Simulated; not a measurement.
What PBEsol and r²SCAN cost for RbK2F3

The system is a crystal of composition RbK2F3. A relaxation of cell and atoms at the r²SCAN+rVV10 level (6 atoms, 6×6×4 k mesh) finished in 2.1 min, on 2 threads of an AMD EPYC 7R13 (Zen 3). Every run below took under five minutes.

Starting cell: 6 atoms, space group P-4m2, edges of 3.734, 3.734 and 9.489 Å, angles of 90°, 22.05 Å³ per atom. Relaxation of cell and atoms, run with an electronic-structure code. Further output: fields on a grid. Settings: plane waves to 500 eV with PAW; a 6×6×4 k mesh; no spin polarisation. r²SCAN+rVV10 took 2.1 min on 2 threads of an AMD EPYC 7R13 (Zen 3). Result: relaxed volume 19.20 Å³/atom, gap 6.16 eV.

Starting cell: 12 atoms, space group P1, edges of 3.708, 7.432 and 9.433 Å, angles of 90.1°, 90° and 92.1°, 21.65 Å³ per atom. Relaxation of cell and atoms, computed with an electronic-structure code. Settings: plane waves to 420 eV with PAW; a 6×2×2 k mesh; no spin polarisation. PBEsol took 36 s on one NVIDIA H100 GPU and 2 threads of an AMD EPYC 7R13 (Zen 3). Result: relaxed volume 19.90 Å³/atom, gap 5.77 eV.

The r²SCAN+rVV10 run was launched with:
    dft run input.yaml --threads 2 --pin off --max-ram 29491MiB --backend cpu --events-out ev --progress --plain --runs-dir out

Times are wall-clock times, each measured once on a host shared with other jobs, which makes it rough. Other jobs may have used the GPU too. The times of the program are those of a development build of December 2026. Gaps are read on the k mesh, which can miss the band edges. Results belong to these settings; their convergence is not shown here.
